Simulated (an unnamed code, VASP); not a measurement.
# The cost of calculations on WF6

The system is a periodic cell of composition WF6. A run at the r²SCAN level (28 atoms, 3×3×5 k mesh) needed 4.0 min in VASP, on one NVIDIA H100 GPU and 4 MPI ranks on an AMD EPYC 7R13 (Zen 3).

Cell: 28 atoms, space group Pnma, edges of 9.385, 8.539 and 4.962 Å, angles of 90°, 14.20 Å³ per atom. Single points with forces and stress, computed with VASP 6.6.1. Settings: no spin polarisation.

| Method | Basis | k mesh | Gap (eV) | Pressure (GPa) | Largest force (eV/Å) | Wall time | Hardware | Notes |
| --- | --- | --- | --- | --- | --- | --- | --- | --- |
| PBE | PAW (F, W_sv), 520 eV | 2×2×4 | 5.00 | 4.4 | 0.426 | 6.3 min | 1 MPI rank, Intel Xeon 6975P-C (Granite Rapids) |  |
| r²SCAN | PAW (F, W_sv), 580 eV | 3×3×5 | 5.43 | 0.0 | 0.018 | 4.0 min | 1 × NVIDIA H100 + 4 MPI ranks, AMD EPYC 7R13 (Zen 3) | also field gradients |

No ratio is drawn from the two times, since the runs differ in hardware and settings. The time of r²SCAN includes a first step with PBE, which took 1.9 min. A busy host probably lengthened the run of r²SCAN.

The starting cell is the same as above. Relaxation of the atoms, computed with the unnamed code. Further output: populations, fields on a grid and field gradients. Settings: plane waves to 500 eV with PAW; a 3×3×5 k mesh; no spin polarisation. r²SCAN result: gap 5.61 eV.

Each step of the r²SCAN (VASP) run was launched with `mpirun -np 4 vasp_std > vasp.out`.

Times are wall-clock times, each measured once on a host shared with other jobs, which makes it rough. Other jobs may have used the GPU too. Gaps are read on the k mesh, which can miss the band edges. Results belong to these settings; their convergence is not shown here.
